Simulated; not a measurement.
# How long does CCSD(T) take for C4H5FGeS?

C4H5FGeS (SMILES Fc1ccs[c]1[GeH3]) has 12 atoms, and is taken here as neutral and with spin multiplicity 1. A run at the CCSD(T)/def2-SVP level (145 basis functions) took 71 s, on 2 threads of an Arm Neoverse V1. Every run below took under five minutes.

Neighbour distances include: Ge–C 1.95 Å, C–S 1.73 to 1.74 Å, C–F 1.34 Å, C–C 1.37 to 1.42 Å. Single points, run with an electronic-structure code. Hardware for each run: 2 threads of an Arm Neoverse V1.
- MP2 (def2-TZVPP, 315 functions; 19 frozen orbitals): 21 s; energy −2728.11001 hartree, correlation energy −1.31254 hartree
- CCSD(T) (def2-SVP, 145 functions; 19 frozen orbitals): 71 s; energy −2727.24331 hartree, correlation energy −1.14599 hartree

No cost ratio is given, since the runs differ in settings.

Another geometry was used too. Neighbour distances include: Ge–C 1.93 Å, C–S 1.72 Å, C–F 1.35 Å, C–C 1.36 to 1.41 Å. Single point, run with an electronic-structure code. Settings: def2-SVP (145 functions); no search from other starts. r²SCAN-D4 took 4.2 s on 2 threads of an Arm Neoverse V1. Result: energy −2729.70637 hartree, HOMO–LUMO gap 4.63 eV.

The CCSD(T)/def2-SVP run was launched with `dft run input.yaml --threads 2 --pin off --max-ram 5220MiB --events-out events.jsonl --progress --plain --runs-dir runs`.

Times are wall-clock times, each measured once on a host shared with other jobs, which makes it rough. The program was a development build of December 2026, and later builds may differ in speed. Unless noted, its times include a search for a lower state from other starts. Results belong to these settings; their convergence is not shown here.
